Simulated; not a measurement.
C2H4BF at 8 levels of theory: results, times and hardware

C2H4BF has 8 atoms, and is taken here with a charge of +1 and with spin multiplicity 2. A run at the CCSD(T)/def2-TZVPP level (180 basis functions) took 12 min, on 2 threads of an Arm Neoverse V1.

Neighbour distances: B–F 1.31 Å, C–C 1.58 Å, B–C 1.51 Å, C–H 1.09 Å. Single points, run with an electronic-structure code. Settings: unrestricted. Each run used 2 threads of an Arm Neoverse V1.

Method     Basis                       Energy (hartree)  Correlation energy (hartree)  Wall time  Notes
PBE-D4     def2-TZVPP (180 functions)  −202.79799        –                             3.5 s
r²SCAN-D4  def2-TZVPP (180 functions)  −202.93133        –                             8.5 s
B3LYP-D4   def2-TZVPP (180 functions)  −203.04520        –                             4.9 s
PBE0-D4    def2-TZVPP (180 functions)  −202.80752        –                             4.4 s
ωB97M-V    def2-TZVPP (180 functions)  −202.95200        –                             19 s
B2PLYP     def2-TZVPP (180 functions)  −202.87812        –                             10 s       4 frozen orbitals
MP2        def2-QZVPP (348 functions)  −202.63552        −0.69795                      67 s       4 frozen orbitals
CCSD(T)    def2-TZVPP (180 functions)  −202.63083        −0.70260                      12 min     4 frozen orbitals

No ratio to PBE-D4/def2-TZVPP is drawn for the higher levels, because of different settings or searches for a lower state.

The CCSD(T)/def2-TZVPP run was launched with:
    dft run in.yaml --threads 2 --pin off --events-out ev --progress --plain --max-ram 4352MiB

Times are wall-clock times, each measured once on a shared host, where other jobs can slow it. The program was a development build of December 2026, and later builds may differ in speed. Unless noted, its times include a search for a lower state from other starts. The results hold for the settings shown, and need not be converged.
